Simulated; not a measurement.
# The cost of calculations on SiH6O4

SiH6O4 has 11 atoms, and is taken here as neutral and with spin multiplicity 1. A run at the CCSD(T)/def2-TZVPP level (250 basis functions) took 99 s, on 8 threads of an Arm Neoverse V1.

Neighbour distances: Si–O 1.62 to 1.66 Å, Si–H 1.47 Å, O–H 0.96 to 0.98 Å. No bond of normal length joins SiH4O3 and H2O, which come within 1.84 Å. The geometry need not be a minimum. Single points, computed with an electronic-structure code. Hardware for each run: 8 threads of an Arm Neoverse V1.

| Method | Basis | Energy (hartree) | Correlation energy (hartree) | HOMO–LUMO gap (eV) | Wall time | Notes |
| --- | --- | --- | --- | --- | --- | --- |
| BLYP-D4 | def2-TZVPP (250 functions) | −594.28207 | – | – | 0.95 s |  |
| PBE-D4 | def2-TZVPP (250 functions) | −593.85460 | – | – | 0.95 s |  |
| B97M-V | def2-TZVPP (250 functions) | −594.15391 | – | – | 3.9 s |  |
| r²SCAN-D4 | def2-TZVPP (250 functions) | −594.15386 | – | – | 2.0 s |  |
| HF | STO-3G (35 functions) | −584.47353 | – | – | 0.10 s |  |
| B3LYP-D4 | def2-TZVPP (250 functions) | −594.36198 | – | – | 1.2 s |  |
| PBE0-D4 | def2-TZVPP (250 functions) | −593.88357 | – | 9.36 | 1.4 s |  |
| ωB97M-V | def2-TZVPP (250 functions) | −594.21159 | – | – | 3.7 s |  |
| B2PLYP | def2-TZVPP (250 functions) | −594.01591 | – | – | 2.7 s | 9 frozen orbitals |
| MP2 | def2-QZVPP (478 functions) | −593.43652 | −1.20270 | – | 10 s | 9 frozen orbitals |
| RPA@PBE | def2-TZVPP (250 functions) | −593.86132 | −1.71448 | – | 2.8 s | 9 frozen orbitals |
| CCSD(T) | def2-TZVPP (250 functions) | −593.37766 | −1.16847 | – | 99 s | 9 frozen orbitals |

On like hardware and at like settings, B2PLYP/def2-TZVPP took about 0.70 times as long as B97M-V/def2-TZVPP, RPA@PBE/def2-TZVPP about 0.73 times and CCSD(T)/def2-TZVPP about 26 times. A ratio under one can come from fewer iterations or a quieter host. No ratio to B97M-V/def2-TZVPP is drawn for MP2/def2-QZVPP, since the runs differ in settings.

The CCSD(T)/def2-TZVPP run was launched with `dft run in.yaml --threads 8 --pin off --events-out ev --progress --plain --max-ram 19148MiB`.

Times are wall-clock times, each measured once on a host shared with other jobs, which makes it rough. The program was a development build of December 2026, and later builds may differ in speed. Unless noted, its times include a search for a lower state from other starts. Results belong to these settings; their convergence is not shown here.
